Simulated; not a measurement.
# The cost of calculations on C5H7BBrF

C5H7BBrF (SMILES C=C(C)C=C(Br)BF) has 15 atoms, and is taken here as neutral and with spin multiplicity 1. A run at the CCSD(T)/def2-SVP level (165 basis functions) took 93 s, on 4 threads of an Arm Neoverse V1. Every run below took under five minutes.

Neighbour distances include: C–Br 1.93 Å, B–F 1.33 Å, C–C 1.35 to 1.51 Å, B–C 1.56 Å. Single points, computed with an electronic-structure code. Hardware for each run: 4 threads of an Arm Neoverse V1.

| Method | Basis | Energy (hartree) | Correlation energy (hartree) | Wall time | Notes |
| --- | --- | --- | --- | --- | --- |
| MP2 | def2-TZVPP (363 functions) | −2891.52967 | −1.43372 | 17 s | 16 frozen orbitals |
| CCSD(T) | def2-SVP (165 functions) | −2890.67914 | −1.26368 | 93 s | 16 frozen orbitals |

No ratio is drawn from the two times, since the runs differ in settings.

Another geometry was used too. Neighbour distances include: C–Br 1.93 Å, B–F 1.32 Å, C–C 1.34 to 1.50 Å, B–C 1.56 Å. Single point, computed with an electronic-structure code. Settings: def2-SVP (165 functions); no search from other starts. r²SCAN-D4 took 2.9 s on 4 threads of an Arm Neoverse V1. Result: energy −2892.87391 hartree.

The CCSD(T)/def2-SVP run was launched with `dft run input.yaml --threads 4 --pin off --max-ram 7830MiB --events-out events.jsonl --progress --plain --runs-dir runs`.

Times are wall-clock times, each measured once on a shared host, where other jobs can slow it. The program was a development build of December 2026, and later builds may differ in speed. Unless noted, its times include a search for a lower state from other starts. Results belong to these settings; their convergence is not shown here.
